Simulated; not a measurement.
# How long does CCSD(T) take for GaSiNF?

GaSiNF has 4 atoms, and is taken here with a charge of −1 and with spin multiplicity 1. A run at the CCSD(T)/def2-SVPD level (105 basis functions) took 16 s, on 1 thread of an Arm Neoverse V2. Every run below took under a minute.

Neighbour distances: Ga–Si 2.85 Å, Ga–F 1.85 Å, Si–N 1.59 Å. Single points, computed with an electronic-structure code. Hardware for each run: 1 thread of an Arm Neoverse V2.

| Method | Basis | Energy (hartree) | Correlation energy (hartree) | Wall time | Notes |
| --- | --- | --- | --- | --- | --- |
| MP2 | def2-TZVPPD (179 functions) | −2366.96116 | −0.81460 | 6.9 s | 16 frozen orbitals |
| CCSD(T) | def2-SVPD (105 functions) | −2366.34182 | −0.72961 | 16 s | 16 frozen orbitals |

No cost ratio is given, since the runs differ in settings.

Another geometry was used too. Neighbour distances: Ga–Si 2.70 Å, Ga–F 1.96 Å, Si–N 1.58 Å. Single point, computed with an electronic-structure code. Settings: def2-SVPD (105 functions); no search from other starts. r²SCAN-D4 took 2.6 s on 1 thread of an Arm Neoverse V2. Result: energy −2368.43541 hartree.

The CCSD(T)/def2-SVPD run was launched with `dft run input.yaml --threads 1 --pin off --max-ram 2610MiB --events-out events.jsonl --progress --plain --runs-dir runs`.

Times are wall-clock times, each measured once on a shared host, where other jobs can slow it. The program was a development build of December 2026, and later builds may differ in speed. Unless noted, its times include a search for a lower state from other starts. Results belong to these settings; their convergence is not shown here.
